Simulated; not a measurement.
# GaSi40C2H29O8: results and run times by method

The system is a slab of composition GaSi40C2H29O8. A run at the HSE06-D3(BJ) level (80 atoms, 1×1×1 k mesh) needed 87 s, on 8 threads of an AMD EPYC 7R43 (Zen 3). Every run below took under five minutes.

Cell: 80 atoms, edges of 10.862, 10.862 and 24.070 Å, angles of 90°. Single points, run with an electronic-structure code. Settings: a 1×1×1 k mesh; no spin polarisation.
- PBE (plane waves to 420 eV with PAW; also forces): 7.3 s on 8 threads of an AMD EPYC 7R43 (Zen 3); gap 1.31 eV, largest force 0.317 eV/Å
- RPBE (plane waves to 420 eV with PAW; also forces): 7.7 s on 8 threads of an AMD EPYC 7R43 (Zen 3); gap 1.38 eV, largest force 0.392 eV/Å
- r²SCAN (plane waves to 500 eV with PAW; also forces): 36 s on 8 threads of an AMD EPYC 7R43 (Zen 3); gap 1.56 eV, largest force 0.497 eV/Å
- HSE06-D3(BJ) (plane waves to 420 eV with PAW): 87 s on 8 threads of an AMD EPYC 7R43 (Zen 3); gap 2.05 eV
- HSE06-D3(BJ) (plane waves to 420 eV with PAW): 13 s on one NVIDIA H100 GPU and 4 threads of an AMD EPYC 7R13 (Zen 3); gap 2.05 eV

No ratio to PBE is drawn for r²SCAN, HSE06-D3(BJ) (CPU) or HSE06-D3(BJ) (GPU), since the runs differ in hardware or settings. From PBE to HSE06-D3(BJ) (CPU) the gap goes from 1.31 to 2.05 eV.

The HSE06-D3(BJ) (CPU) run was launched with `dft run input.yaml --threads 8 --pin off --max-ram 15360MiB --backend cpu --events-out ev --progress --plain --runs-dir out`.

Each time is the wall time of a single run on a shared host, where other jobs can slow it. Other jobs may have used the GPU too. The times of the program are those of a development build of December 2026. Gaps lie between the cell's highest filled and lowest empty level on the k mesh. Results belong to these settings; their convergence is not shown here.
